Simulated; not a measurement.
# EuAg5: results and run times by method

The system is a crystal of composition EuAg5. A relaxation of cell and atoms at the r²SCAN level (6 atoms, 12×12×8 k mesh) needed 4.1 min, on 4 threads of an Arm Neoverse V2.

Starting cell: 6 atoms, space group P6/mmm, edges of 5.634, 5.634 and 4.639 Å, angles of 90°, 90° and 120°, 21.25 Å³ per atom. Relaxations of cell and atoms, computed with an electronic-structure code. Further output: populations. Settings: a 12×12×8 k mesh; spin-polarised.

| Method | Basis | Relaxed volume (Å³/atom) | Gap (eV) | Net moment (μB) | Wall time | Hardware |
| --- | --- | --- | --- | --- | --- | --- |
| PBE | PAW, 420 eV | 21.87 | none | 7.13 | 17 min | 1 thread, Intel Xeon at 2.5 GHz (Skylake/Cascade Lake) |
| r²SCAN | PAW, 500 eV | 21.21 | none | 7.20 | 4.1 min | 4 threads, Arm Neoverse V2 |

No cost ratio is given, since the runs differ in hardware and settings.

The r²SCAN run was launched with `dft run input.yaml --threads 4 --pin off --max-ram 8192MiB --backend cpu --events-out ev --progress --plain --runs-dir out`.

Times are wall-clock times, each measured once on a shared host, where other jobs can slow it. The times of the program are those of a development build of December 2026. With spin, its times can include a search for a lower state. Some runs may not have reached the lowest state. The results hold for the settings shown, and need not be converged.
